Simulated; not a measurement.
# The cost of calculations on C2H2Al

C2H2Al has 5 atoms, and is taken here as neutral and with spin multiplicity 2. A run at the CCSD(T)/def2-TZVPP level (132 basis functions) needed 23 s, on 2 threads of an Arm Neoverse V2.

Neighbour distances: Al–C 2.09 Å, C–C 1.25 Å, Al–H 1.58 Å. Single points, run with an electronic-structure code. Settings: def2-TZVPP (132 functions); unrestricted. Each one ran with 2 threads of an Arm Neoverse V2.
- PBE-D4: 3.5 s; energy −319.44797 hartree
- r²SCAN-D4: 7.0 s; energy −319.61379 hartree
- B3LYP-D4: 3.0 s; energy −319.71751 hartree
- PBE0-D4: 3.9 s; energy −319.47086 hartree
- ωB97M-V: 20 s; energy −319.63569 hartree
- CCSD(T) (7 frozen orbitals): 23 s; energy −319.08307 hartree, correlation energy −0.40044 hartree

No ratio to PBE-D4 is drawn for the higher levels, because of different settings or searches for a lower state. The T1 diagnostic reaches 0.053, so coupled cluster is less dependable here than usual.

The CCSD(T) run was launched with `dft run in.yaml --threads 2 --pin off --events-out ev --progress --plain --max-ram 4352MiB`.

Each time is the wall time of a single run on a host shared with other jobs, which makes it rough. The program was a development build of December 2026, and later builds may differ in speed. Unless noted, its times include a search for a lower state from other starts. Results belong to these settings; their convergence is not shown here.
